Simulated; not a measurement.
# How long does CCSD(T) take for CHAlFO?

CHAlFO (SMILES O=[CH][Al][F]) has 5 atoms, and is taken here as neutral and with spin multiplicity 2. A run at the CCSD(T)/def2-SVP level (65 basis functions) took 6.6 s, on 1 thread of an Arm Neoverse V2. Every run below took under ten seconds.

Neighbour distances: Al–F 1.68 Å, Al–C 2.12 Å, C–O 1.20 Å, C–H 1.13 Å. Single points, run with an electronic-structure code. Settings: unrestricted. Each one ran with 1 thread of an Arm Neoverse V2.

| Method | Basis | Energy (hartree) | Correlation energy (hartree) | Wall time | Notes |
| --- | --- | --- | --- | --- | --- |
| MP2 | def2-TZVPP (149 functions) | −455.47008 | −0.68382 | 8.1 s | 8 frozen orbitals |
| CCSD(T) | def2-SVP (65 functions) | −454.99968 | −0.56757 | 6.6 s | 8 frozen orbitals |

No ratio is drawn from the two times, since the runs differ in settings.

Another geometry was used too. Neighbour distances: Al–F 1.66 Å, Al–C 2.06 Å, C–O 1.22 Å, C–H 1.13 Å. Single point, run with an electronic-structure code. Settings: def2-SVP (65 functions); unrestricted; no search from other starts. r²SCAN-D4 took 2.9 s on 1 thread of an Arm Neoverse V2. Result: energy −455.81376 hartree.

The CCSD(T)/def2-SVP run was launched with `dft run input.yaml --threads 1 --pin off --max-ram 2610MiB --events-out events.jsonl --progress --plain --runs-dir runs`.

Times are wall-clock times, each measured once on a host shared with other jobs, which makes it rough. The program was a development build of December 2026, and later builds may differ in speed. Unless noted, its times include a search for a lower state from other starts. The results hold for the settings shown, and need not be converged.
